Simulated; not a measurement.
# The cost of calculations on CHOSi

CHOSi has 4 atoms, and is taken here as neutral and with spin multiplicity 2. A run at the MRCISD+Q(9,9)/cc-pVDZ level (51 basis functions) finished in 34 s, on 1 thread of an Arm Neoverse V2. Every run below took under a minute.

Neighbour distances: Si–O 1.70 Å, C–O 1.27 Å, Si–H 1.50 Å. Single points, run with an electronic-structure code.

| Method | Basis | Energy (hartree) | Correlation energy (hartree) | Dipole (D) | Wall time | Hardware | Notes |
| --- | --- | --- | --- | --- | --- | --- | --- |
| PBE | cc-pVTZ (108 functions) | −403.02679 | – | – | 9.5 s | 1 × NVIDIA H100 + 2 threads, AMD EPYC 7R13 (Zen 3) | unrestricted |
| B97M-V | cc-pVTZ (108 functions) | −403.20731 | – | – | 22 s | 1 × NVIDIA H100 + 2 threads, AMD EPYC 7R13 (Zen 3) | unrestricted |
| r²SCAN | cc-pVTZ (108 functions) | −403.21166 | – | 0.64 | 11 s | 1 × NVIDIA H100 + 2 threads, AMD EPYC 7R13 (Zen 3) | unrestricted; also forces |
| HF | cc-pVTZ (108 functions) | −402.15767 | – | – | 15 s | 1 thread, AMD EPYC 7R13 (Zen 3) | unrestricted |
| B3LYP | cc-pVTZ (108 functions) | −403.32384 | – | – | 8.0 s | 1 × NVIDIA H100 + 2 threads, AMD EPYC 7R13 (Zen 3) | unrestricted |
| PBE0 | cc-pVTZ (108 functions) | −403.04423 | – | 0.54 | 7.0 s | 1 × NVIDIA H100 + 2 threads, AMD EPYC 7R13 (Zen 3) | unrestricted; also forces |
| ωB97M-V | cc-pVTZ (108 functions) | −403.24840 | – | 0.66 | 14 s | 1 × NVIDIA H100 + 2 threads, AMD EPYC 7R13 (Zen 3) | unrestricted; also forces |
| B2PLYP | cc-pVTZ (108 functions) | −403.09849 | – | – | 7.0 s | 1 × NVIDIA H100 + 2 threads, AMD EPYC 7R13 (Zen 3) | 7 frozen orbitals; unrestricted |
| MP2 | cc-pVDZ (51 functions) | −402.43337 | −0.32897 | – | 3.0 s | 1 thread, Arm Neoverse V2 | 7 frozen orbitals; unrestricted |
| RPA@PBE | cc-pVTZ (108 functions) | −402.86753 | −0.77156 | – | 14 s | 1 × NVIDIA H100 + 2 threads, AMD EPYC 7R13 (Zen 3) | 7 frozen orbitals; unrestricted |
| MRCISD+Q(9,9) | cc-pVDZ (51 functions) | −402.49062 | – | – | 34 s | 1 thread, Arm Neoverse V2 | frozen core; restricted open-shell |
| CCSD | STO-3G (20 functions) | −397.38499 | −0.13132 | – | 1.1 s | 1 thread, Arm Neoverse V2 | 7 frozen orbitals; unrestricted; also forces |

No ratio to PBE/cc-pVTZ is drawn for the higher levels, because of different hardware or settings or searches for a lower state. ⟨S²⟩ of the unrestricted determinant reaches 1.26, against 0.75 for a pure spin state. The T1 diagnostic reaches 0.070, so coupled cluster is less dependable here than usual.

The MRCISD+Q(9,9)/cc-pVDZ run was launched with `dft run in.yaml --threads 1 --pin off --events-out ev --progress --plain --max-ram 2393MiB`.

Times are wall-clock times, each measured once on a host shared with other jobs, which makes it rough. Other jobs may have used the GPU too. The times of the program are those of a development build of December 2026. Unless noted, its times include a search for a lower state from other starts. The results hold for the settings shown, and need not be converged.
